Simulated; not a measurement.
The cost of calculations on PtGe4

The system is a crystal of composition PtGe4. A run at the r²SCAN level (15 atoms, 6×6×4 k mesh) finished in 73 s, on 1 thread of an Intel Xeon 6975P-C (Granite Rapids). Every run below took under five minutes.

Cell: 15 atoms, space group P3_121, edges of 6.267, 6.267 and 8.396 Å, angles of 90°, 90° and 120°, 19.04 Å³ per atom. Single points with forces and stress, computed with an electronic-structure code. Settings: a 6×6×4 k mesh; no spin polarisation. Each run used 1 thread of an Intel Xeon 6975P-C (Granite Rapids).

Method  Basis        Gap (eV)  Pressure (GPa)  Largest force (eV/Å)  Wall time
PBE     PAW, 420 eV  none      0.0             0.021                 40 s
r²SCAN  PAW, 500 eV  none      −3.2            0.148                 73 s

No cost ratio is given, since the runs differ in settings.

The r²SCAN run was launched with:
    dft run input.yaml --threads 1 --pin off --max-ram 2560MiB --backend cpu --events-out ev --progress --plain --runs-dir out

Each time is the wall time of a single run on a shared host, where other jobs can slow it. The times of the program are those of a development build of December 2026. Results belong to these settings; their convergence is not shown here.
